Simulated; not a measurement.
C3H7BFN at 8 levels of theory: results, times and hardware

C3H7BFN (SMILES NCBC=CF) has 13 atoms, and is taken here as neutral and with spin multiplicity 1. A run at the CCSD(T)/def2-TZVPP level (284 basis functions) took 5.6 min, on 4 threads of an Arm Neoverse V2.

Neighbour distances include: C–F 1.33 Å, C–N 1.47 Å, C–C 1.33 Å, B–C 1.53 to 1.56 Å. Single points, computed with an electronic-structure code. Each one ran with 4 threads of an Arm Neoverse V2.

Method     Basis                       Energy (hartree)  Correlation energy (hartree)  HOMO–LUMO gap (eV)  Dipole (D)  Wall time  Notes
PBE-D4     def2-TZVPP (284 functions)  −297.70283        –                             2.48                1.20        2.7 s      also forces
r²SCAN-D4  def2-TZVPP (284 functions)  −297.89777        –                             3.02                1.22        4.9 s      also forces
PBE0-D4    def2-TZVPP (284 functions)  −297.72550        –                             4.93                –           2.9 s
ωB97M-V    def2-TZVPP (284 functions)  −297.94104        –                             9.38                1.24        12 s       also forces
ωB97X-V    def2-TZVPP (284 functions)  −297.96773        –                             9.63                –           8.0 s
B2PLYP     def2-TZVPP (284 functions)  −297.82658        –                             –                   –           6.5 s      6 frozen orbitals
MP2        def2-QZVPP (552 functions)  −297.47526        −1.12469                      –                   –           30 s       6 frozen orbitals
CCSD(T)    def2-TZVPP (284 functions)  −297.47096        −1.13393                      –                   –           5.6 min    6 frozen orbitals

On like hardware and at like settings, r²SCAN-D4/def2-TZVPP took about 1.8 times as long as PBE-D4/def2-TZVPP, and ωB97M-V/def2-TZVPP about 4.2 times. No ratio to PBE-D4/def2-TZVPP is drawn for the other higher levels, since the runs differ in settings.

The CCSD(T)/def2-TZVPP run was launched with:
    dft run in.yaml --threads 4 --pin off --events-out ev --progress --plain --max-ram 10444MiB

Times are wall-clock times, each measured once on a shared host, where other jobs can slow it. The program was a development build of December 2026, and later builds may differ in speed. Unless noted, its times include a search for a lower state from other starts. Results belong to these settings; their convergence is not shown here.
